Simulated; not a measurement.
# C6H9AlO: results and run times by method

C6H9AlO (SMILES C[CH2][AlH][c]1ccco1) has 17 atoms, and is taken here as neutral and with spin multiplicity 1. A run at the CCSD(T)/def2-SVP level (161 basis functions) finished in 48 s, on 4 threads of an Arm Neoverse V2. Every run below took under a minute.

Neighbour distances include: Al–C 1.94 to 1.96 Å, C–O 1.34 to 1.39 Å, C–C 1.37 to 1.53 Å, Al–H 1.59 Å. Single points, run with an electronic-structure code. Hardware for each run: 4 threads of an Arm Neoverse V2.

| Method | Basis | Energy (hartree) | Correlation energy (hartree) | Wall time | Notes |
| --- | --- | --- | --- | --- | --- |
| MP2 | def2-TZVPP (385 functions) | −550.61342 | −1.29413 | 14 s | 12 frozen orbitals |
| CCSD(T) | def2-SVP (161 functions) | −550.05023 | −1.15889 | 48 s | 12 frozen orbitals |

No ratio is drawn from the two times, since the runs differ in settings.

The CCSD(T)/def2-SVP run was launched with `dft run input.yaml --threads 4 --pin off --max-ram 7830MiB --events-out events.jsonl --progress --plain --runs-dir runs`.

Times are wall-clock times, each measured once on a host shared with other jobs, which makes it rough. The times of the program are those of a development build of December 2026. Unless noted, its times include a search for a lower state from other starts. Results belong to these settings; their convergence is not shown here.
